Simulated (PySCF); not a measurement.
# The cost of calculations on BeH2ClF2

BeH2ClF2 has 6 atoms, and is taken here with a charge of +1 and with spin multiplicity 1. An NMR calculation at the PBE0/aug-pcSseg-2 level (239 basis functions) finished in 16 s in PySCF, on 1 thread of an Arm Neoverse V2. Every run below took under a minute.

Neighbour distances: Be–Cl 1.79 Å, Be–F 1.62 Å, F–H 0.94 Å. TDDFT calculation with polarisability, computed with PySCF 2.14.0 (with in-house routines). Settings: def2-SVPD (101 functions); density fitting. CAM-B3LYP (6 singlets and 2 triplets) took 4.2 s on 1 thread of an Arm Neoverse V2. Result: lowest singlet excitation 7.07 eV, HOMO–LUMO gap 10.03 eV.

The geometry is the same as above. NMR calculation with field gradients, computed with PySCF 2.14.0 (with in-house routines). Settings: aug-pcSseg-2 (239 functions); density fitting. PBE0 took 16 s on 1 thread of an Arm Neoverse V2. Result: mean H shielding 22.98 ppm, HOMO–LUMO gap 7.75 eV.

Times are wall-clock times, each measured once on a shared host, where other jobs can slow it. Results belong to these settings; their convergence is not shown here.
